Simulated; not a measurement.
C2H7NSi2: results and run times by method

C2H7NSi2 (SMILES NC1=C[SiH]1[SiH3]) has 12 atoms, and is taken here as neutral and with spin multiplicity 1. A run at the CCSD(T)/def2-TZVPP level (275 basis functions) finished in 2.6 min, on 4 threads of an Arm Neoverse V1. Every run below took under five minutes.

Neighbour distances include: Si–Si 2.34 Å, Si–C 1.80 to 1.82 Å, C–N 1.35 Å, C–C 1.34 Å. Single points, run with an electronic-structure code. Each run used 4 threads of an Arm Neoverse V1.

Method     Basis                       Energy (hartree)  Correlation energy (hartree)  HOMO–LUMO gap (eV)  Dipole (D)  Wall time  Notes
PBE-D4     def2-TZVPP (275 functions)  −713.70362        –                             4.18                2.53        2.9 s      also forces
r²SCAN-D4  def2-TZVPP (275 functions)  −714.03586        –                             4.56                2.50        5.5 s      also forces
B3LYP-D4   def2-TZVPP (275 functions)  −714.22753        –                             5.64                2.29        5.5 s      also forces
PBE0-D4    def2-TZVPP (275 functions)  −713.77011        –                             6.04                –           3.5 s
ωB97X-V    def2-TZVPP (275 functions)  −714.03099        –                             10.24               –           9.0 s
B2PLYP     def2-TZVPP (275 functions)  −713.80268        –                             –                   –           6.5 s      13 frozen orbitals
MP2        def2-QZVPP (521 functions)  −712.97303        −0.82244                      –                   –           26 s       13 frozen orbitals
CCSD(T)    def2-TZVPP (275 functions)  −712.98326        −0.85652                      –                   –           2.6 min    13 frozen orbitals

At the same numerical settings on the same kind of machine, r²SCAN-D4/def2-TZVPP took about 1.9 times as long as PBE-D4/def2-TZVPP, and B3LYP-D4/def2-TZVPP about 1.9 times. No ratio to PBE-D4/def2-TZVPP is drawn for the other higher levels, since the runs differ in settings.

The CCSD(T)/def2-TZVPP run was launched with:
    dft run in.yaml --threads 4 --pin off --events-out ev --progress --plain --max-ram 10444MiB

Times are wall-clock times, each measured once on a shared host, where other jobs can slow it. The times of the program are those of a development build of December 2026. Unless noted, its times include a search for a lower state from other starts. Results belong to these settings; their convergence is not shown here.
